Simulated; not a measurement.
# How long does r²SCAN take for CH4AlFTe?

CH4AlFTe has 8 atoms, and is taken here as neutral and with spin multiplicity 1. A run at the r²SCAN-D4/def2-SVP level (92 basis functions) finished in 6.0 s, on 1 thread of an AMD EPYC (Zen 3). Every run below took under ten seconds.

Neighbour distances: Al–Te 2.58 Å, C–Te 2.00 Å, Al–F 1.66 Å, C–H 1.07 Å. No bond of normal length joins CH2AlFTe, H and H, which come within 0.79 Å. Single points, computed with an electronic-structure code. Each run used 1 thread of an AMD EPYC (Zen 3).
- r²SCAN-D4 (def2-SVP, 92 functions; no search from other starts; core potential): 6.0 s; energy −650.58785 hartree
- HF (STO-3G, 50 functions): 2.2 s; energy −6923.75203 hartree

No cost ratio is given, since the runs differ in settings.

The r²SCAN-D4/def2-SVP run was launched with `dft run input.yaml --threads 1 --pin off --max-ram 2610MiB --events-out events.jsonl --progress --plain --runs-dir runs`.

Each time is the wall time of a single run on a host shared with other jobs, which makes it rough. The times of the program are those of a development build of December 2026. Unless noted, its times include a search for a lower state from other starts. The results hold for the settings shown, and need not be converged.
